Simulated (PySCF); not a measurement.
# What mPW1PW91 and B3LYP cost for C9H29ClO2Si5

C9H29ClO2Si5 (SMILES CO[SiH]([SiH3])C[SiH](Cl)C[Si](C)(C)C[Si](C)(C)OC) has 46 atoms, and is taken here as neutral and with spin multiplicity 1. A run at the B3LYP/6-31G* level (320 basis functions) took 1.8 min in PySCF, on 1 thread of an Arm Neoverse V1. Every run below took under five minutes.

Neighbour distances include: Si–Cl 2.05 Å, Si–Si 2.31 Å, Si–O 1.63 to 1.64 Å, Si–C 1.89 to 1.91 Å. NMR calculation, computed with PySCF 2.14.0 (with in-house routines). Settings: 6-31G* (320 functions); density fitting. mPW1PW91 took 3.8 min on 1 thread of an Arm Neoverse V1. Result: mean C shielding 181.3 ppm, mean H shielding 30.86 ppm, HOMO–LUMO gap 7.42 eV.

The geometry is the same as above. Single point, computed with PySCF 2.14.0 (with in-house routines). Settings: 6-31G* (320 functions); density fitting. B3LYP took 1.8 min on 1 thread of an Arm Neoverse V1. Result: energy −2418.71677 hartree, HOMO–LUMO gap 7.00 eV, dipole 2.73 D.

Times are wall-clock times, each measured once on a shared host, where other jobs can slow it. Results belong to these settings; their convergence is not shown here.
